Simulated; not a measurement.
# CH7InSi: results and run times by method

CH7InSi has 10 atoms, and is taken here with a charge of +1 and with spin multiplicity 2. A run at the PBE0-D4/def2-TZVP level (160 basis functions) needed 3.5 s, on 4 threads of an Arm Neoverse V1, building on an earlier run.

Neighbour distances include: In–C 2.19 Å, Si–C 1.88 Å, In–H 1.74 Å, Si–H 1.50 Å. Single points, run with an electronic-structure code. Settings: def2-TZVP (160 functions); unrestricted; no search from other starts; core potential; started from an earlier run. Each one ran with 4 threads of an Arm Neoverse V1.
- PBE-D4: 2.8 s; energy −521.37784 hartree
- r²SCAN-D4: 6.0 s; energy −521.60685 hartree
- PBE0-D4: 3.5 s; energy −521.41256 hartree

No ratio to PBE-D4 is drawn for r²SCAN-D4 or PBE0-D4, because of a start from an earlier run.

The PBE0-D4 run was launched with `dft run in.yaml --threads 4 --pin off --events-out ev --progress --plain --max-ram 3916MiB`.

Each time is the wall time of a single run on a shared host, where other jobs can slow it. The times of the program are those of a development build of December 2026. The results hold for the settings shown, and need not be converged.
